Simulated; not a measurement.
What PBE and r²SCAN cost for Si3Bi2TeSe2

The system is a crystal of composition Si3Bi2TeSe2. A run at the r²SCAN level (8 atoms, 4×8×8 k mesh) needed 93 s, on 1 thread of an Intel Xeon Gold 6455B (Sapphire Rapids).

Starting cell: 8 atoms, space group Amm2, edges of 7.372, 10.079 and 10.079 Å, angles of 24.9°, 90° and 90°, 39.45 Å³ per atom. Relaxation of cell and atoms, computed with an electronic-structure code. Settings: plane waves to 420 eV with PAW; a 4×8×8 k mesh; no spin polarisation. PBE took 7.6 min on 1 thread of an Intel Xeon Gold 6455B (Sapphire Rapids). Result: relaxed volume 39.02 Å³/atom, no gap.

Another cell: 8 atoms, space group Amm2, edges of 7.505, 10.106 and 10.106 Å, angles of 24°, 90° and 90°, 39.02 Å³ per atom. Single point with forces and stress, computed with an electronic-structure code. Settings: plane waves to 500 eV with PAW; a 4×8×8 k mesh; no spin polarisation. r²SCAN took 93 s on 1 thread of an Intel Xeon Gold 6455B (Sapphire Rapids). Result: no gap, pressure −1.0 GPa, largest force 0.208 eV/Å.

The r²SCAN run was launched with:
    dft run input.yaml --threads 1 --pin off --max-ram 2560MiB --backend cpu --events-out ev --progress --plain --runs-dir out

Times are wall-clock times, each measured once on a host shared with other jobs, which makes it rough. The program was a development build of December 2026, and later builds may differ in speed. The results hold for the settings shown, and need not be converged.
